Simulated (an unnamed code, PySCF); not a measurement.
What BLYP and CCSD(T) cost for CH9AlSi2

CH9AlSi2 (SMILES [CH3][Al]([SiH3])[SiH3]) has 13 atoms, and is taken here as neutral and with spin multiplicity 1. A run at the CCSD(T)/def2-QZVPP level (537 basis functions) finished in 75 s in the unnamed code, on one NVIDIA H100 GPU and 2 threads of an AMD EPYC 7R13 (Zen 3).

Neighbour distances: Al–Si 2.46 Å, Al–C 1.96 Å, Si–H 1.49 Å, C–H 1.09 to 1.10 Å. Single points, run with the unnamed code.

Method     Basis                        Energy (hartree)  Correlation energy (hartree)  HOMO–LUMO gap (eV)  Dipole (D)  Wall time  Hardware                                            Notes
BLYP-D4    def2-TZVPP (283 functions)   −864.93734        –                             3.25                –           1.9 s      1 × NVIDIA H100 + 2 threads, AMD EPYC 7R13 (Zen 3)
revPBE-D4  def2-TZVPP (283 functions)   −864.80069        –                             3.31                –           1.8 s      1 × NVIDIA H100 + 2 threads, AMD EPYC 7R13 (Zen 3)
B97M-V     def2-TZVPP (283 functions)   −864.75683        –                             3.55                –           2.1 s      1 × NVIDIA H100 + 2 threads, AMD EPYC 7R13 (Zen 3)
r²SCAN-D4  def2-TZVPP (283 functions)   −864.85185        –                             3.65                1.25        2.1 s      1 × NVIDIA H100 + 2 threads, AMD EPYC 7R13 (Zen 3)  also forces
HSE06-D4   def2-TZVPP (283 functions)   −864.53113        –                             4.24                –           3.4 s      1 × NVIDIA H100 + 2 threads, AMD EPYC 7R13 (Zen 3)
PBE0-D4    def2-TZVPP (283 functions)   −864.55443        –                             4.99                –           2.6 s      1 × NVIDIA H100 + 2 threads, AMD EPYC 7R13 (Zen 3)
ωB97X-V    def2-TZVPP (283 functions)   −864.81834        –                             9.07                –           3.8 s      1 × NVIDIA H100 + 2 threads, AMD EPYC 7R13 (Zen 3)
PBE-QIDH   def2-TZVPP (283 functions)   −864.27909        –                             –                   –           2.4 s      1 × NVIDIA H100 + 2 threads, AMD EPYC 7R13 (Zen 3)  16 frozen orbitals
RPA@PBE    def2-TZVPP (283 functions)   −863.87156        −1.00640                      –                   –           4.2 s      1 × NVIDIA H100 + 2 threads, AMD EPYC 7R13 (Zen 3)  16 frozen orbitals
CCSD(T)    cc-pV(D+d)Z (128 functions)  −863.40260        −0.51080                      –                   –           7.5 s      2 threads, AMD EPYC 7R13 (Zen 3)                    16 frozen orbitals
CCSD(T)    def2-TZVPP (283 functions)   −863.53282        −0.61011                      –                   –           4.6 s      1 × NVIDIA H100 + 2 threads, AMD EPYC 7R13 (Zen 3)  16 frozen orbitals
CCSD(T)    def2-QZVPP (537 functions)   −863.58926        −0.63986                      –                   –           75 s       1 × NVIDIA H100 + 2 threads, AMD EPYC 7R13 (Zen 3)  16 frozen orbitals

No ratio to BLYP-D4/def2-TZVPP is drawn for the higher levels, because of different hardware or settings or a GPU on a shared host.

Neighbour distances: Al–Si 2.46 Å, Al–C 1.96 Å, Si–H 1.49 Å, C–H 1.09 to 1.10 Å. Single points with forces, computed with PySCF 2.14.0. Each one ran with 1 thread of an Intel Xeon at 2.5 GHz (Skylake/Cascade Lake).

Method  Basis                      Energy (hartree)  Correlation energy (hartree)  HOMO–LUMO gap (eV)  Dipole (D)  Notes
BP86    6-311+G** (166 functions)  −865.03053        –                             3.34                1.23
TPSS    6-311+G** (166 functions)  −865.04032        –                             3.58                1.23
B3LYP   6-31G* (90 functions)      −864.93661        –                             4.71                1.39        Cartesian functions
MP2     3-21G (66 functions)       −858.48759        −0.23851                      –                   –           16 frozen orbitals

The CCSD(T)/def2-QZVPP run was launched with:
    dft run in.yaml --threads 2 --pin off --events-out ev --progress --plain --max-ram 22528MiB --backend cuda --devices 0, --max-vram 18GiB

Each time is the wall time of a single run on a host shared with other jobs, which makes it rough. Other jobs may have used the GPU too. The unnamed code was a development build of December 2026, and later builds may differ in speed. Unless noted, its times include a search for a lower state from other starts. The results hold for the settings shown, and need not be converged.
